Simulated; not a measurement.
# GdAsTe: results and run times by method

The system is a crystal of composition GdAsTe. A relaxation at fixed volume at the r²SCAN level (12 atoms, 4×6×4 k mesh) took 12 min, on 4 threads of an Arm Neoverse V1.

Starting cell: 12 atoms, space group Pnma, edges of 7.606, 4.094 and 10.047 Å, angles of 90°, 26.07 Å³ per atom. Relaxation at fixed volume, computed with an electronic-structure code. Further output: populations. Settings: plane waves to 500 eV with PAW; a 4×6×4 k mesh; spin-polarised. r²SCAN took 12 min on 4 threads of an Arm Neoverse V1. Result: gap 0.26 eV, net moment 28.00 μB.

Another cell: 12 atoms, space group Pnma, edges of 7.599, 4.093 and 10.053 Å, angles of 90°, 26.06 Å³ per atom. Single point with forces and stress, run with an electronic-structure code. Settings: plane waves to 420 eV with PAW; a 4×6×4 k mesh; no spin polarisation. PBE took 1.9 min on 4 threads of an Arm Neoverse V1. Result: no gap, pressure −0.4 GPa, largest force 0.131 eV/Å.

The r²SCAN run was launched with `dft run input.yaml --threads 4 --pin off --max-ram 8192MiB --backend cpu --events-out ev --progress --plain --runs-dir out`.

Times are wall-clock times, each measured once on a host shared with other jobs, which makes it rough. The times of the program are those of a development build of December 2026. With spin, its times can include a search for a lower state. Gaps are read on the k mesh, which can miss the band edges. Results belong to these settings; their convergence is not shown here.
